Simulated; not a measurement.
# Timings for Mg4Te4: PBE, PBE0 and more

Mg4Te4 has 8 atoms, and is taken here with a charge of −1 and with spin multiplicity 2. A run at the PBE0-D4/def2-TZVP level (328 basis functions) needed 46 s, on 4 threads of an Arm Neoverse V1. Every run below took under a minute.

Neighbour distances: Mg–Te 2.80 Å, Mg–Mg 3.16 Å. Single points, run with an electronic-structure code. Settings: def2-TZVP (328 functions); unrestricted; no search from other starts; core potential. Each one ran with 4 threads of an Arm Neoverse V1.

| Method | Energy (hartree) | Wall time | Notes |
| --- | --- | --- | --- |
| PBE-D4 | −1872.43857 | 23 s | started from an earlier run |
| r²SCAN-D4 | −1873.27336 | 58 s | started from an earlier run |
| PBE0-D4 | −1872.59215 | 46 s |  |

No ratio to PBE-D4 is drawn for r²SCAN-D4 or PBE0-D4, because of different settings or a start from an earlier run.

The PBE0-D4 run was launched with `dft run in.yaml --threads 4 --pin off --events-out ev --progress --plain --max-ram 6963MiB`.

Times are wall-clock times, each measured once on a host shared with other jobs, which makes it rough. The times of the program are those of a development build of December 2026. The results hold for the settings shown, and need not be converged.
